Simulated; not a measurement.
# C4H8BBr at 2 levels of theory: results, times and hardware

C4H8BBr (SMILES BC1(Br)CCC1) has 14 atoms, and is taken here as neutral and with spin multiplicity 1. A run at the CCSD(T)/def2-SVP level (142 basis functions) needed 76 s, on 2 threads of an Intel Xeon at 2.5 GHz (Skylake/Cascade Lake). Every run below took under five minutes.

Neighbour distances include: C–Br 1.99 Å, C–C 1.55 to 1.57 Å, B–C 1.56 Å, C–H 1.10 Å. Single points, computed with an electronic-structure code. Each one ran with 2 threads of an Intel Xeon at 2.5 GHz (Skylake/Cascade Lake).
- MP2 (def2-TZVPP, 315 functions; 14 frozen orbitals): 32 s; energy −2754.29717 hartree, correlation energy −1.05544 hartree
- CCSD(T) (def2-SVP, 142 functions; 14 frozen orbitals): 76 s; energy −2753.68898 hartree, correlation energy −0.95821 hartree

No cost ratio is given, since the runs differ in settings.

The CCSD(T)/def2-SVP run was launched with `dft run input.yaml --threads 2 --pin off --max-ram 5220MiB --events-out events.jsonl --progress --plain --runs-dir runs`.

Each time is the wall time of a single run on a shared host, where other jobs can slow it. The program was a development build of December 2026, and later builds may differ in speed. Unless noted, its times include a search for a lower state from other starts. Results belong to these settings; their convergence is not shown here.
